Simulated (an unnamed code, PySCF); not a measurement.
# C4H7BCl2 at 6 levels of theory: results, times and hardware

C4H7BCl2 (SMILES C=CC(C)B(Cl)Cl) has 14 atoms, and is taken here as neutral and with spin multiplicity 1. A run at the CCSD(T)/def2-SVP level (141 basis functions) needed 20 s in the unnamed code, on 4 threads of an Arm Neoverse V2.

Neighbour distances: B–Cl 1.72 Å, C–C 1.32 to 1.54 Å, B–C 1.60 Å, C–H 1.08 to 1.09 Å. NMR calculations, run with PySCF 2.14.0 (with in-house routines). Settings: density fitting. Hardware for each run: 1 thread of an Arm Neoverse V1.
- B97-D (3-21G, 85 functions; also field gradients and a triplet excitation): mean C shielding 134.5 ppm, mean H shielding 30.08 ppm, HOMO–LUMO gap 4.22 eV
- LC-ωPBE (pcSseg-1, 168 functions): mean C shielding 105.8 ppm, mean H shielding 28.47 ppm, HOMO–LUMO gap 11.14 eV
- PBE0 (pcSseg-1, 168 functions; also field gradients): mean C shielding 102.4 ppm, mean H shielding 28.42 ppm, HOMO–LUMO gap 6.18 eV

No ratio to B97-D/3-21G is drawn for LC-ωPBE/pcSseg-1 or PBE0/pcSseg-1, since the runs differ in settings.

Another geometry was used too. Neighbour distances: B–Cl 1.76 Å, C–C 1.34 to 1.53 Å, B–C 1.58 Å, C–H 1.09 to 1.11 Å. Single points, run with the unnamed code. Each one ran with 4 threads of an Arm Neoverse V2.
- MP2 (def2-TZVPP, 337 functions; 15 frozen orbitals): 7.5 s; energy −1100.53606 hartree, correlation energy −1.14792 hartree
- CCSD(T) (def2-SVP, 141 functions; 15 frozen orbitals): 20 s; energy −1099.88971 hartree, correlation energy −1.00639 hartree

No cost ratio is given, since the runs differ in settings.

Another geometry was used too. Neighbour distances: B–Cl 1.71 to 1.72 Å, C–C 1.32 to 1.53 Å, B–C 1.60 Å, C–H 1.08 to 1.10 Å. Single point, computed with the unnamed code. Settings: def2-SVP (141 functions); no search from other starts. r²SCAN-D4 took 1.7 s on 4 threads of an Arm Neoverse V2. Result: energy −1101.36660 hartree.

The CCSD(T)/def2-SVP run was launched with `dft run input.yaml --threads 4 --pin off --max-ram 7830MiB --events-out events.jsonl --progress --plain --runs-dir runs`.

Times are wall-clock times, each measured once on a shared host, where other jobs can slow it. The times of the unnamed code are those of a development build of December 2026. Unless noted, its times include a search for a lower state from other starts. The results hold for the settings shown, and need not be converged.
